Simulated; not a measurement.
# Timings for AlBGeH4: HF and r²SCAN

AlBGeH4 (SMILES [BH2][Al+][GeH2-]) has 7 atoms, and is taken here as neutral and with spin multiplicity 1. A run at the r²SCAN-D4/def2-SVP level (84 basis functions) needed 2.6 s, on 1 thread of an Arm Neoverse V1.

Neighbour distances: Al–Ge 2.38 Å, Al–B 2.04 Å, Ge–H 1.70 Å, B–H 1.19 Å. Single points, computed with an electronic-structure code. Each one ran with 1 thread of an Arm Neoverse V1.

| Method | Basis | Energy (hartree) | Wall time | Notes |
| --- | --- | --- | --- | --- |
| r²SCAN-D4 | def2-SVP (84 functions) | −2346.16779 | 2.6 s | no search from other starts |
| HF | STO-3G (36 functions) | −2317.29679 | 0.22 s |  |

No ratio is drawn from the two times, since the runs differ in settings.

The r²SCAN-D4/def2-SVP run was launched with `dft run input.yaml --threads 1 --pin off --max-ram 2610MiB --events-out events.jsonl --progress --plain --runs-dir runs`.

Each time is the wall time of a single run on a host shared with other jobs, which makes it rough. The times of the program are those of a development build of December 2026. Unless noted, its times include a search for a lower state from other starts. Results belong to these settings; their convergence is not shown here.
